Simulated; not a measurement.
# Timings for C3H9Al: PBE, PBE0 and more

C3H9Al has 13 atoms, and is taken here with a charge of −1 and with spin multiplicity 2. A run at the PBE0-D4/def2-TZVPD level (235 basis functions) needed 15 s, on 4 threads of an Arm Neoverse V1, building on an earlier run. Every run below took under a minute.

Neighbour distances: Al–C 1.97 Å, C–H 1.11 Å. Single points, run with an electronic-structure code. Settings: def2-TZVPD (235 functions); unrestricted; no search from other starts; started from an earlier run. Hardware for each run: 4 threads of an Arm Neoverse V1.
- PBE-D4: 11 s; energy −361.90813 hartree
- r²SCAN-D4: 23 s; energy −362.10770 hartree
- PBE0-D4: 15 s; energy −361.95133 hartree

No ratio to PBE-D4 is drawn for r²SCAN-D4 or PBE0-D4, because of a start from an earlier run. The highest filled level lies above zero in at least one run, where the extra charge is then held only by the finite basis.

The PBE0-D4 run was launched with `dft run in.yaml --threads 4 --pin off --events-out ev --progress --plain --max-ram 3916MiB`.

Times are wall-clock times, each measured once on a host shared with other jobs, which makes it rough. The times of the program are those of a development build of December 2026. Results belong to these settings; their convergence is not shown here.
